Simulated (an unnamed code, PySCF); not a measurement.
# C5H5NO2Si at 3 levels of theory: results, times and hardware

C5H5NO2Si (SMILES C#CC=C(C#N)O[SiH2]O) has 14 atoms, and is taken here as neutral and with spin multiplicity 1.

Neighbour distances include: Si–O 1.61 to 1.65 Å, C–O 1.34 Å, C–N 1.15 Å, C–C 1.20 to 1.42 Å. Single points, computed with the unnamed code. Each one ran with 4 threads of an Arm Neoverse V2.
- r²SCAN-D4 (def2-SVP, 155 functions; no search from other starts): 1.9 s; energy −687.55216 hartree
- HF (STO-3G, 54 functions): 0.20 s; energy −676.84528 hartree

No cost ratio is given, since the runs differ in settings.

Another geometry was used too. Neighbour distances include: Si–O 1.62 Å, C–O 1.33 Å, C–N 1.15 Å, C–C 1.20 to 1.42 Å. NMR calculation with field gradients, computed with PySCF 2.14.0 (with in-house routines). Settings: pcSseg-1 (185 functions); density fitting; PBE0. Result: mean C shielding 76.3 ppm, mean H shielding 27.47 ppm, HOMO–LUMO gap 5.19 eV.

The r²SCAN-D4/def2-SVP run was launched with `dft run input.yaml --threads 4 --pin off --max-ram 7830MiB --events-out events.jsonl --progress --plain --runs-dir runs`.

Each time is the wall time of a single run on a host shared with other jobs, which makes it rough. The times of the unnamed code are those of a development build of December 2026. Unless noted, its times include a search for a lower state from other starts. Results belong to these settings; their convergence is not shown here.
